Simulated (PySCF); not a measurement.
# How long does TPSSh take for C5H5Pm?

C5H5Pm has 11 atoms, and is taken here with a charge of +2 and with spin multiplicity 1. A run at the TPSSh level (128 basis functions) finished in 17 s in PySCF, on 2 threads of an Arm Neoverse V1, building on an earlier run. Every run below took under a minute.

Neighbour distances: Pm–C 2.58 Å, C–C 1.42 Å, C–H 1.10 Å. Single points with forces, run with PySCF 2.14.0. Settings: Pm lcecp-1-SVP with ECP50, C def2-SVP, H def2-SVP (128 functions); density fitting; 4 f electrons in the core, outside the multiplicity; started from an earlier run. Hardware for each run: 2 threads of an Arm Neoverse V1.

| Method | Energy (hartree) | HOMO–LUMO gap (eV) | Wall time |
| --- | --- | --- | --- |
| revPBE | −226.89081 | 2.94 | 11 s |
| TPSSh | −226.92791 | 3.79 | 17 s |

No cost ratio is given, because of a start from an earlier run.

The TPSSh run was launched with `OMP_NUM_THREADS=2 python run.py`.

Times are wall-clock times, each measured once on a host shared with other jobs, which makes it rough. Results belong to these settings; their convergence is not shown here.
